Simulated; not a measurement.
# Timings for C7H10O: r²SCAN, CCSD(T) and more

C7H10O (SMILES CC1=C(C)C(O)=CC1) has 18 atoms, and is taken here as neutral and with spin multiplicity 1. A run at the CCSD(T)/def2-SVP level (162 basis functions) took 2.5 min, on 2 threads of an Arm Neoverse V1. Every run below took under five minutes.

Neighbour distances: C–O 1.36 Å, C–C 1.37 to 1.51 Å, O–H 0.98 Å, C–H 1.10 to 1.12 Å. Single points, run with an electronic-structure code. Hardware for each run: 2 threads of an Arm Neoverse V1.
- MP2 (def2-TZVPP, 388 functions; 8 frozen orbitals): 34 s; energy −347.25015 hartree, correlation energy −1.39196 hartree
- CCSD(T) (def2-SVP, 162 functions; 8 frozen orbitals): 2.5 min; energy −346.72202 hartree, correlation energy −1.24740 hartree

No ratio is drawn from the two times, since the runs differ in settings.

Another geometry was used too. Neighbour distances: C–O 1.36 Å, C–C 1.34 to 1.50 Å, O–H 0.96 Å, C–H 1.08 to 1.09 Å. Single point, computed with an electronic-structure code. Settings: def2-SVP (162 functions); no search from other starts. r²SCAN-D4 took 4.8 s on 2 threads of an Arm Neoverse V1. Result: energy −347.50678 hartree, HOMO–LUMO gap 4.01 eV.

The CCSD(T)/def2-SVP run was launched with `dft run input.yaml --threads 2 --pin off --max-ram 5220MiB --events-out events.jsonl --progress --plain --runs-dir runs`.

Each time is the wall time of a single run on a shared host, where other jobs can slow it. The program was a development build of December 2026, and later builds may differ in speed. Unless noted, its times include a search for a lower state from other starts. The results hold for the settings shown, and need not be converged.
